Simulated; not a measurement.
# The cost of calculations on SrCa3Te4

The system is a crystal of composition SrCa3Te4. A run at the r²SCAN level (8 atoms, 4×4×4 k mesh) needed 11 s, on 2 threads of an Arm Neoverse V2.

Cell: 8 atoms, space group Pm-3m, edges of 6.471 Å, angles of 90°, 33.87 Å³ per atom. Single points with forces and stress, run with an electronic-structure code. Settings: a 4×4×4 k mesh; no spin polarisation. Each one ran with 2 threads of an Arm Neoverse V2.
- PBE (plane waves to 420 eV with PAW; also bands on a path): 6.7 s; gap 1.60 eV, pressure 0.2 GPa
- r²SCAN (plane waves to 500 eV with PAW): 11 s; gap 2.01 eV, pressure 0.0 GPa

No cost ratio is given, since the runs differ in settings.

The r²SCAN run was launched with `dft run input.yaml --threads 2 --pin off --max-ram 3686MiB --backend cpu --events-out ev --progress --plain --runs-dir out`.

Each time is the wall time of a single run on a shared host, where other jobs can slow it. The program was a development build of December 2026, and later builds may differ in speed. Gaps are read on the k mesh, which can miss the band edges. The results hold for the settings shown, and need not be converged.
